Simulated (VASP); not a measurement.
# Timings for Zr3WS2: PBEsol and r²SCAN

The system is an interface cell of composition Zr3WS2. A run at the r²SCAN level (6 atoms, 12×12×1 k mesh) finished in 24 min in VASP, with 1 MPI rank on an AMD EPYC (Zen 5).

Cell: 6 atoms, edges of 3.181, 3.181 and 25.223 Å, angles of 90°, 90° and 120°. Single point with forces, stress and fields on a grid, run with VASP 6.6.1. Settings: plane waves to 440 eV with PAW (S, W_sv, Zr_sv); a 12×12×1 k mesh; no spin polarisation. r²SCAN took 24 min with 1 MPI rank on an AMD EPYC (Zen 5). Result: no gap, largest force 0.016 eV/Å.

The time of r²SCAN includes a first step with PBE, which took 6.5 min.

Another structure of this composition: 6 atoms, edges of 3.124, 3.124 and 25.070 Å, angles of 90°, 90° and 120°. Single point with forces and stress, computed with VASP 6.6.1. Settings: plane waves to 400 eV with PAW (S, W_sv, Zr_sv); a 12×12×1 k mesh; no spin polarisation. PBEsol-D3(BJ) took 2.5 min with 1 MPI rank on an Intel Xeon Platinum 8481C (Sapphire Rapids). Result: no gap, largest force 0.017 eV/Å.

Each step of the r²SCAN run was launched with `mpirun -np 1 vasp_std > vasp.out`.

Times are wall-clock times, each measured once on a host shared with other jobs, which makes it rough. Results belong to these settings; their convergence is not shown here.
